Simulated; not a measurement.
# Timings for C2FLiZn: r²SCAN, CCSD(T) and more

C2FLiZn (SMILES [Li][C]#[C][Zn][F]) has 5 atoms, and is taken here as neutral and with spin multiplicity 1. A run at the CCSD(T)/def2-TZVP level (155 basis functions) took 56 s, on 1 thread of an Intel Xeon at 2.5 GHz (Skylake/Cascade Lake). Every run below took under a minute.

Neighbour distances: Zn–F 1.75 Å, Zn–C 1.85 Å, C–C 1.24 Å, Li–C 1.89 Å. Single points, computed with an electronic-structure code. Each one ran with 1 thread of an Intel Xeon at 2.5 GHz (Skylake/Cascade Lake).
- PBE0 (def2-TZVPD, 182 functions; also forces): 20 s; energy −1962.56653 hartree, HOMO–LUMO gap 5.33 eV, dipole 9.22 D
- CCSD(T) (def2-TZVP, 155 functions; 8 frozen orbitals): 56 s; energy −1961.70616 hartree, correlation energy −1.22056 hartree

No cost ratio is given, since the runs differ in settings.

Another geometry was used too. Neighbour distances: Zn–F 1.71 Å, Zn–C 1.89 Å, C–C 1.21 Å, Li–C 1.86 Å. Single point, run with an electronic-structure code. Settings: def2-SVP (82 functions); no search from other starts. r²SCAN-D4 took 4.2 s on 1 thread of an Intel Xeon at 2.5 GHz (Skylake/Cascade Lake). Result: energy −1962.43379 hartree.

The CCSD(T)/def2-TZVP run was launched with `dft run input.yaml --threads 1 --pin off --max-ram 2610MiB --events-out events.jsonl --progress --plain --runs-dir runs`.

Times are wall-clock times, each measured once on a host shared with other jobs, which makes it rough. The program was a development build of December 2026, and later builds may differ in speed. Unless noted, its times include a search for a lower state from other starts. Results belong to these settings; their convergence is not shown here.
